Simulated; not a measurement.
# How long does r²SCAN take for LiAsF6?

The system is a crystal of composition LiAsF6. A relaxation of cell and atoms at the r²SCAN+rVV10 level (8 atoms, 6×6×6 k mesh) took 14 s, on 4 threads of an Intel Xeon Platinum 8488C (Sapphire Rapids).

Starting cell: 8 atoms, space group Fm-3m, edges of 5.356 Å, angles of 60°, 13.58 Å³ per atom. Relaxation of cell and atoms, run with an electronic-structure code. Further output: fields on a grid. Settings: plane waves to 500 eV with PAW; a 6×6×6 k mesh; no spin polarisation. r²SCAN+rVV10 took 14 s on 4 threads of an Intel Xeon Platinum 8488C (Sapphire Rapids). Result: relaxed volume 12.92 Å³/atom, gap 6.44 eV.

Starting cell: 8 atoms, edges of 5.362, 5.435 and 5.360 Å, angles of 59.4°, 59.6° and 60.2°, 13.72 Å³ per atom. Relaxation of cell and atoms, run with an electronic-structure code. Settings: plane waves to 420 eV with PAW; a 4×4×4 k mesh; no spin polarisation. PBEsol took 35 s on 4 threads of an Intel Xeon Platinum 8488C (Sapphire Rapids). Result: relaxed volume 12.26 Å³/atom, gap 5.51 eV.

The r²SCAN+rVV10 run was launched with `dft run input.yaml --threads 4 --pin off --max-ram 4608MiB --backend cpu --events-out ev --progress --plain --runs-dir out`.

Each time is the wall time of a single run on a host shared with other jobs, which makes it rough. The program was a development build of December 2026, and later builds may differ in speed. Gaps are read on the k mesh, which can miss the band edges. Results belong to these settings; their convergence is not shown here.
